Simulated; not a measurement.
# SiNH7O2 at 12 levels of theory: results, times and hardware

SiNH7O2 has 11 atoms, and is taken here as neutral and with spin multiplicity 1. A run at the CCSD(T)/def2-TZVPP level (233 basis functions) took 77 s, on 4 threads of an Arm Neoverse V2. Every run below took under five minutes.

Neighbour distances include: Si–O 1.63 Å, Si–N 1.74 Å, Si–H 1.48 to 1.49 Å, O–H 0.96 to 0.98 Å. No bond of normal length joins SiNH5O and H2O, which come within 1.92 Å. The geometry need not be a minimum. Single points, computed with an electronic-structure code. Each run used 4 threads of an Arm Neoverse V2.

| Method | Basis | Energy (hartree) | Correlation energy (hartree) | HOMO–LUMO gap (eV) | Wall time | Notes |
| --- | --- | --- | --- | --- | --- | --- |
| LDA | def2-TZVPP (233 functions) | −496.36766 | – | – | 0.85 s |  |
| PBE-D4 | def2-TZVPP (233 functions) | −498.71846 | – | – | 1.3 s |  |
| B97M-V | def2-TZVPP (233 functions) | −498.96602 | – | – | 5.5 s |  |
| r²SCAN-D4 | def2-TZVPP (233 functions) | −498.96771 | – | – | 2.6 s |  |
| HF | STO-3G (31 functions) | −491.08613 | – | – | 0.10 s |  |
| B3LYP-D4 | def2-TZVPP (233 functions) | −499.13996 | – | – | 1.8 s |  |
| PBE0-D4 | def2-TZVPP (233 functions) | −498.75280 | – | 8.58 | 1.8 s |  |
| ωB97M-V | def2-TZVPP (233 functions) | −498.99971 | – | – | 5.5 s |  |
| PBE-QIDH | def2-TZVPP (233 functions) | −498.64176 | – | – | 3.4 s | 8 frozen orbitals |
| MP2 | def2-QZVPP (451 functions) | −498.32229 | −0.92287 | – | 13 s | 8 frozen orbitals |
| RPA@PBE | def2-TZVPP (233 functions) | −498.69978 | −1.37073 | – | 3.4 s | 8 frozen orbitals |
| CCSD(T) | def2-TZVPP (233 functions) | −498.29531 | −0.91568 | – | 77 s | 8 frozen orbitals |

On like hardware and at like settings, PBE-QIDH/def2-TZVPP took about 2.6 times as long as PBE-D4/def2-TZVPP, RPA@PBE/def2-TZVPP about 2.6 times and CCSD(T)/def2-TZVPP about 59 times. No ratio to PBE-D4/def2-TZVPP is drawn for MP2/def2-QZVPP, since the runs differ in settings.

The CCSD(T)/def2-TZVPP run was launched with `dft run in.yaml --threads 4 --pin off --events-out ev --progress --plain --max-ram 9574MiB`.

Each time is the wall time of a single run on a host shared with other jobs, which makes it rough. The program was a development build of December 2026, and later builds may differ in speed. Unless noted, its times include a search for a lower state from other starts. The results hold for the settings shown, and need not be converged.
